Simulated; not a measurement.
# Timings for Hg2I3Br: PBE, HSE06 and more

The system is a crystal of composition Hg2I3Br. A run at the HSE06 level (6 atoms, 4×4×2 k mesh) finished in 2.0 min, on 4 threads of an Intel Xeon 6975P-C (Granite Rapids).

Cell: 6 atoms, space group Cm, edges of 4.319, 4.319 and 13.401 Å, angles of 90.2°, 90.2° and 63.9°, 37.42 Å³ per atom. Single points with forces and stress, run with an electronic-structure code. Settings: no spin polarisation.

| Method | Basis | k mesh | Gap (eV) | Pressure (GPa) | Largest force (eV/Å) | Wall time | Hardware | Notes |
| --- | --- | --- | --- | --- | --- | --- | --- | --- |
| PBE | PAW, 420 eV | 4×4×2 | 1.83 | 1.9 | 0.174 | 6.8 s | 4 threads, Intel Xeon at 2.5 GHz (Skylake/Cascade Lake) |  |
| r²SCAN | PAW, 500 eV | 6×6×2 | 2.11 | 0.8 | 0.013 | 10 s | 4 threads, Intel Xeon 6975P-C (Granite Rapids) | also bands on a path |
| HSE06 | PAW, 420 eV | 4×4×2 | 2.74 | 1.0 | 0.149 | 2.0 min | 4 threads, Intel Xeon 6975P-C (Granite Rapids) | also bands on a path and fields on a grid |
| PBE0 | PAW, 420 eV | 4×4×2 | 3.44 | 0.9 | 0.157 | 1.8 min | 4 threads, Intel Xeon 6975P-C (Granite Rapids) | also bands on a path and fields on a grid |

No ratio to PBE is drawn for r²SCAN, HSE06 or PBE0, since the runs differ in hardware and settings. From PBE to HSE06 the gap goes from 1.83 to 2.74 eV.

Starting cell: 6 atoms, space group Cm, edges of 4.346, 4.346 and 13.266 Å, angles of 90.5°, 90.5° and 63.4°, 37.33 Å³ per atom. Relaxations of cell and atoms, computed with an electronic-structure code. Settings: a 6×6×2 k mesh; no spin polarisation. Each run used 4 threads of an Intel Xeon 6975P-C (Granite Rapids).

| Method | Basis | Relaxed volume (Å³/atom) | Gap (eV) | Wall time |
| --- | --- | --- | --- | --- |
| PBE-D4 | PAW, 420 eV | 37.07 | 1.79 | 15 s |
| r²SCAN+rVV10 | PAW, 500 eV | 37.42 | 2.09 | 2.0 min |

No ratio is drawn from the two times, since the runs differ in settings.

The HSE06 run was launched with `dft run input.yaml --threads 4 --pin off --max-ram 5529MiB --backend cpu --events-out ev --progress --plain --runs-dir out`.

Each time is the wall time of a single run on a host shared with other jobs, which makes it rough. The times of the program are those of a development build of December 2026. Gaps are read on the k mesh, which can miss the band edges. Results belong to these settings; their convergence is not shown here.
